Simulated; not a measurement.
# How long does CCSD(T) take for CHOS2?

CHOS2 (SMILES O=[C+]SS) has 5 atoms, and is taken here with a charge of +1 and with spin multiplicity 1. A run at the CCSD(T)/def2-TZVPP level (160 basis functions) finished in 21 s, on 2 threads of an Arm Neoverse V2. Every run below took under a minute.

Neighbour distances: S–S 2.07 Å, C–S 1.65 Å, C–O 1.12 Å, S–H 1.35 Å. Single points, computed with an electronic-structure code. Settings: def2-TZVPP (160 functions). Hardware for each run: 2 threads of an Arm Neoverse V2.

| Method | Energy (hartree) | Correlation energy (hartree) | HOMO–LUMO gap (eV) | Wall time | Notes |
| --- | --- | --- | --- | --- | --- |
| PBE-D4 | −909.61673 | – | – | 1.3 s |  |
| r²SCAN-D4 | −909.95525 | – | – | 2.9 s |  |
| B3LYP-D4 | −910.10290 | – | – | 1.9 s |  |
| PBE0-D4 | −909.66485 | – | 5.03 | 1.8 s |  |
| ωB97M-V | −909.99381 | – | – | 5.5 s |  |
| CCSD(T) | −908.90847 | −0.76749 | – | 21 s | 12 frozen orbitals |

On like hardware and at like settings, r²SCAN-D4 took about 2.2 times as long as PBE-D4, ωB97M-V about 4.2 times and CCSD(T) about 16 times.

The CCSD(T) run was launched with `dft run in.yaml --threads 2 --pin off --events-out ev --progress --plain --max-ram 4352MiB`.

Each time is the wall time of a single run on a host shared with other jobs, which makes it rough. The times of the program are those of a development build of December 2026. Unless noted, its times include a search for a lower state from other starts. Results belong to these settings; their convergence is not shown here.
